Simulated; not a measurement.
# CH6FInOSi at 2 levels of theory: results, times and hardware

CH6FInOSi (SMILES CO[SiH2][InH][F]) has 11 atoms, and is taken here as neutral and with spin multiplicity 1. A run at the r²SCAN-D4/def2-SVP level (116 basis functions) finished in 1.1 s, on 2 threads of an Intel Xeon 6975P-C (Granite Rapids). Every run below took under ten seconds.

Neighbour distances include: In–Si 2.62 Å, In–F 2.01 Å, Si–O 1.62 Å, C–O 1.39 Å. Single points, computed with an electronic-structure code. Each one ran with 2 threads of an Intel Xeon 6975P-C (Granite Rapids).

| Method | Basis | Energy (hartree) | HOMO–LUMO gap (eV) | Wall time | Notes |
| --- | --- | --- | --- | --- | --- |
| r²SCAN-D4 | def2-SVP (116 functions) | −696.11574 | 3.99 | 1.1 s | no search from other starts; core potential |
| HF | STO-3G (57 functions) | −6181.26279 | – | 0.38 s |  |

No ratio is drawn from the two times, since the runs differ in settings.

The r²SCAN-D4/def2-SVP run was launched with `dft run input.yaml --threads 2 --pin off --max-ram 4350MiB --events-out events.jsonl --progress --plain --runs-dir runs`.

Times are wall-clock times, each measured once on a host shared with other jobs, which makes it rough. The times of the program are those of a development build of December 2026. Unless noted, its times include a search for a lower state from other starts. The results hold for the settings shown, and need not be converged.
